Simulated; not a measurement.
# How long does PBE0 take for C10H23GaO?

C10H23GaO has 35 atoms, and is taken here with a charge of +1 and with spin multiplicity 2. A run at the PBE0-D4/def2-SVP level (301 basis functions) needed 96 s, on 4 threads of an Arm Neoverse V1. Every run below took under five minutes.

Neighbour distances include: Ga–O 2.21 Å, Ga–C 2.01 to 2.02 Å, C–O 1.44 to 1.45 Å, C–C 1.53 to 1.55 Å. Single points, computed with an electronic-structure code. Settings: def2-SVP (301 functions); unrestricted; no search from other starts. Each one ran with 4 threads of an Arm Neoverse V1.

| Method | Energy (hartree) | Wall time | Notes |
| --- | --- | --- | --- |
| PBE-D4 | −2393.21033 | 20 s | started from an earlier run |
| PBE0-D4 | −2393.32158 | 96 s |  |

No ratio is drawn from the two times, since the runs differ in settings.

The PBE0-D4 run was launched with `dft run in.yaml --threads 4 --pin off --events-out ev --progress --plain --max-ram 6963MiB`.

Each time is the wall time of a single run on a shared host, where other jobs can slow it. The times of the program are those of a development build of December 2026. The results hold for the settings shown, and need not be converged.
